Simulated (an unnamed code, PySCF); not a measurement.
# C3H11GaO: results and run times by method

C3H11GaO (SMILES [CH3][Ga-]([CH3])([CH3])[OH2+]) has 16 atoms, and is taken here as neutral and with spin multiplicity 1. A run at the CCSD(T)/def2-SVP level (143 basis functions) needed 32 s in the unnamed code, on 4 threads of an Arm Neoverse V1.

Neighbour distances: Ga–O 2.25 Å, Ga–C 1.98 to 1.99 Å, O–H 0.96 Å, C–H 1.09 Å. Single points, computed with the unnamed code. Each one ran with 4 threads of an Arm Neoverse V1.

| Method | Basis | Energy (hartree) | Correlation energy (hartree) | HOMO–LUMO gap (eV) | Dipole (D) | Wall time | Notes |
| --- | --- | --- | --- | --- | --- | --- | --- |
| BLYP-D4 | def2-TZVPP (326 functions) | −2121.11452 | – | 4.50 | – | 3.8 s |  |
| revPBE-D4 | def2-TZVPP (326 functions) | −2120.94589 | – | 4.73 | – | 3.5 s |  |
| B97M-V | def2-TZVPP (326 functions) | −2120.73045 | – | 5.22 | – | 16 s |  |
| r²SCAN-D4 | def2-TZVPP (326 functions) | −2120.99963 | – | 5.61 | 3.15 | 8.5 s | also forces |
| HSE06-D4 | def2-TZVPP (326 functions) | −2120.63013 | – | 6.03 | – | 9.5 s |  |
| PBE0-D4 | def2-TZVPP (326 functions) | −2120.64310 | – | 6.80 | – | 6.0 s |  |
| ωB97X-V | def2-TZVPP (326 functions) | −2120.88538 | – | 11.05 | – | 18 s |  |
| B2PLYP | def2-TZVPP (326 functions) | −2120.58670 | – | – | – | 11 s | 13 frozen orbitals |
| MP2 | def2-TZVPP (326 functions) | −2119.26244 | −1.04736 | – | – | 8.5 s | 13 frozen orbitals |
| RPA@PBE | def2-TZVPP (326 functions) | −2119.85581 | −1.70677 | – | – | 10 s | 13 frozen orbitals |
| CCSD(T) | def2-SVP (143 functions) | −2118.68353 | −0.94414 | – | – | 32 s | 13 frozen orbitals |

On like hardware and at like settings, B2PLYP/def2-TZVPP took about 2.8 times as long as BLYP-D4/def2-TZVPP, MP2/def2-TZVPP about 2.3 times and RPA@PBE/def2-TZVPP about 2.7 times. No ratio to BLYP-D4/def2-TZVPP is drawn for r²SCAN-D4/def2-TZVPP or CCSD(T)/def2-SVP, since the runs differ in settings.

Neighbour distances: Ga–O 2.25 Å, Ga–C 1.98 to 1.99 Å, O–H 0.96 Å, C–H 1.09 Å. Single points, computed with PySCF 2.14.0. Settings: def2-TZVPP (326 functions); density fitting. Each one ran with 2 threads of an Intel Xeon 6975P-C (Granite Rapids).

| Method | Energy (hartree) | HOMO–LUMO gap (eV) | Dipole (D) | Notes |
| --- | --- | --- | --- | --- |
| PBE-D4 | −2120.57641 | 4.70 | 3.10 |  |
| r²SCAN-D4 | −2120.99971 | 5.61 | 3.15 |  |
| PBE0-D4 | −2120.64322 | 6.80 | 3.14 |  |
| PBE-QIDH | −2120.19296 | – | – | 18 frozen orbitals |

The CCSD(T)/def2-SVP run was launched with `dft run in.yaml --threads 4 --pin off --events-out ev --progress --plain --max-ram 11315MiB`.

Each time is the wall time of a single run on a shared host, where other jobs can slow it. The times of the unnamed code are those of a development build of December 2026. Unless noted, its times include a search for a lower state from other starts. The results hold for the settings shown, and need not be converged.
